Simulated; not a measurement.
# The cost of calculations on C5H9Al

C5H9Al has 15 atoms, and is taken here as neutral and with spin multiplicity 1. A run at the CCSD(T)/def2-SVP level (133 basis functions) took 7.5 s, on 4 threads of an Intel Xeon Platinum 8375C (Ice Lake). Every run below took under ten seconds.

Neighbour distances: Al–C 2.00 to 2.35 Å, C–C 1.37 to 1.56 Å, Al–H 1.60 Å, C–H 1.10 to 1.11 Å. Single points, computed with an electronic-structure code. Each run used 4 threads of an Intel Xeon Platinum 8375C (Ice Lake).
- MP2 (def2-TZVPP, 323 functions; 10 frozen orbitals): 6.9 s; energy −437.44454 hartree, correlation energy −0.91952 hartree
- CCSD(T) (def2-SVP, 133 functions; 10 frozen orbitals): 7.5 s; energy −437.08212 hartree, correlation energy −0.85006 hartree

No cost ratio is given, since the runs differ in settings.

The CCSD(T)/def2-SVP run was launched with `dft run input.yaml --threads 4 --pin off --max-ram 7830MiB --events-out events.jsonl --progress --plain --runs-dir runs`.

Each time is the wall time of a single run on a shared host, where other jobs can slow it. The program was a development build of December 2026, and later builds may differ in speed. Unless noted, its times include a search for a lower state from other starts. Results belong to these settings; their convergence is not shown here.
